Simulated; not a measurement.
InGeH4F: results and run times by method

InGeH4F (SMILES [F][GeH2][InH2]) has 7 atoms, and is taken here as neutral and with spin multiplicity 1. A run at the CCSD(T)/def2-TZVPP level (185 basis functions) needed 2.7 min, on 2 threads of an Arm Neoverse V1. Every run below took under five minutes.

Neighbour distances: In–Ge 2.62 Å, Ge–F 1.76 Å, In–H 1.72 to 1.73 Å, Ge–H 1.54 to 1.55 Å. Single points, computed with an electronic-structure code. Settings: core potential. Each one ran with 2 threads of an Arm Neoverse V1.

Method        Basis                       Energy (hartree)  Correlation energy (hartree)  HOMO–LUMO gap (eV)  Dipole (D)  Wall time  Notes
LDA           def2-TZVPP (185 functions)  −2365.29420       –                             3.23                –           2.3 s
revPBE-D4     def2-TZVPP (185 functions)  −2369.30951       –                             3.41                –           3.6 s
B97M-V        def2-TZVPP (185 functions)  −2369.02667       –                             3.65                –           16 s
r²SCAN-D4     def2-TZVPP (185 functions)  −2369.46426       –                             3.85                2.27        8.0 s      also forces
CAM-B3LYP-D4  def2-TZVPP (185 functions)  −2369.52512       –                             7.20                –           7.0 s
HSE06-D4      def2-TZVPP (185 functions)  −2369.08070       –                             4.40                –           6.5 s
PBE0-D4       def2-TZVPP (185 functions)  −2369.08638       –                             5.15                –           6.0 s
B2PLYP        def2-TZVPP (185 functions)  −2368.80342       –                             –                   –           9.0 s      14 frozen orbitals
MP2           def2-QZVPP (348 functions)  −2367.73239       −1.27649                      –                   –           30 s       14 frozen orbitals
RPA@PBE       def2-TZVPP (185 functions)  −2367.56850       −1.22856                      –                   –           9.5 s      14 frozen orbitals
CCSD(T)       def2-TZVPP (185 functions)  −2367.24585       −0.83874                      –                   –           2.7 min    14 frozen orbitals

With matching settings and hardware, B2PLYP/def2-TZVPP took about 4.0 times as long as LDA/def2-TZVPP, RPA@PBE/def2-TZVPP about 4.2 times and CCSD(T)/def2-TZVPP about 72 times. No ratio to LDA/def2-TZVPP is drawn for r²SCAN-D4/def2-TZVPP or MP2/def2-QZVPP, since the runs differ in settings.

The CCSD(T)/def2-TZVPP run was launched with:
    dft run in.yaml --threads 2 --pin off --events-out ev --progress --plain --max-ram 4352MiB

Each time is the wall time of a single run on a shared host, where other jobs can slow it. The program was a development build of December 2026, and later builds may differ in speed. Unless noted, its times include a search for a lower state from other starts. The results hold for the settings shown, and need not be converged.
